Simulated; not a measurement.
# Timings for CH3ClF2Si: PBE, CCSD(T) and more

CH3ClF2Si (SMILES FC(F)([SiH3])Cl) has 8 atoms, and is taken here as neutral and with spin multiplicity 1. A run at the CCSD(T)/def2-TZVPP level (219 basis functions) took 96 s, on 4 threads of an Arm Neoverse V1. Every run below took under five minutes.

Neighbour distances: C–Cl 1.78 Å, Si–C 1.93 Å, C–F 1.35 Å, Si–H 1.48 Å. Single points, computed with an electronic-structure code. Hardware for each run: 4 threads of an Arm Neoverse V1.

| Method | Basis | Energy (hartree) | Correlation energy (hartree) | HOMO–LUMO gap (eV) | Dipole (D) | Wall time | Notes |
| --- | --- | --- | --- | --- | --- | --- | --- |
| PBE-D4 | def2-TZVPP (219 functions) | −988.83303 | – | 6.37 | 1.73 | 1.9 s | also forces |
| r²SCAN-D4 | def2-TZVPP (219 functions) | −989.24380 | – | 6.97 | 1.87 | 4.0 s | also forces |
| B3LYP-D4 | def2-TZVPP (219 functions) | −989.44959 | – | 8.25 | 1.94 | 4.0 s | also forces |
| PBE0-D4 | def2-TZVPP (219 functions) | −988.89719 | – | 8.71 | – | 2.5 s |  |
| ωB97X-V | def2-TZVPP (219 functions) | −989.21192 | – | 13.20 | – | 6.5 s |  |
| B2PLYP | def2-TZVPP (219 functions) | −989.00980 | – | – | – | 4.2 s | 13 frozen orbitals |
| MP2 | def2-QZVPP (401 functions) | −988.12780 | −1.06248 | – | – | 19 s | 13 frozen orbitals |
| CCSD(T) | def2-TZVPP (219 functions) | −988.08287 | −1.04965 | – | – | 96 s | 13 frozen orbitals |

At the same numerical settings on the same kind of machine, r²SCAN-D4/def2-TZVPP took about 2.1 times as long as PBE-D4/def2-TZVPP, and B3LYP-D4/def2-TZVPP about 2.1 times. No ratio to PBE-D4/def2-TZVPP is drawn for the other higher levels, since the runs differ in settings.

The CCSD(T)/def2-TZVPP run was launched with `dft run in.yaml --threads 4 --pin off --events-out ev --progress --plain --max-ram 10444MiB`.

Each time is the wall time of a single run on a shared host, where other jobs can slow it. The times of the program are those of a development build of December 2026. Unless noted, its times include a search for a lower state from other starts. Results belong to these settings; their convergence is not shown here.
